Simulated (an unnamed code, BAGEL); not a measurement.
# How long does r²SCAN take for CH4SSi?

CH4SSi (SMILES C[Si]#[SH]) has 7 atoms, and is taken here as neutral and with spin multiplicity 3, which need not be its ground state. A run at the r²SCAN-D4/def2-SVP level (70 basis functions) took 3.3 s in the unnamed code, on 1 thread of an Arm Neoverse V2.

Neighbour distances: Si–S 2.20 Å, Si–C 1.92 Å, S–H 1.33 Å, C–H 1.09 Å. Single point, run with the unnamed code. Settings: def2-SVP (70 functions); unrestricted; no search from other starts. r²SCAN-D4 took 3.3 s on 1 thread of an Arm Neoverse V2. Result: energy −727.79653 hartree.

Another geometry was used too. Neighbour distances: Si–S 2.13 Å, Si–C 1.90 Å, S–H 1.34 Å, C–H 1.09 to 1.10 Å. Single point, run with BAGEL 1.2.2. Settings: 6-311+G** (106 functions); restricted open-shell; density fitting with qzvpp-jkfit. HF took 6.0 s on 1 thread of an Intel Xeon at 2.5 GHz (Skylake/Cascade Lake). Result: energy −726.62273 hartree, dipole 1.89 D.

The r²SCAN-D4/def2-SVP run was launched with `dft run input.yaml --threads 1 --pin off --max-ram 2610MiB --events-out events.jsonl --progress --plain --runs-dir runs`.

Each time is the wall time of a single run on a shared host, where other jobs can slow it. The times of the unnamed code are those of a development build of December 2026. The results hold for the settings shown, and need not be converged.
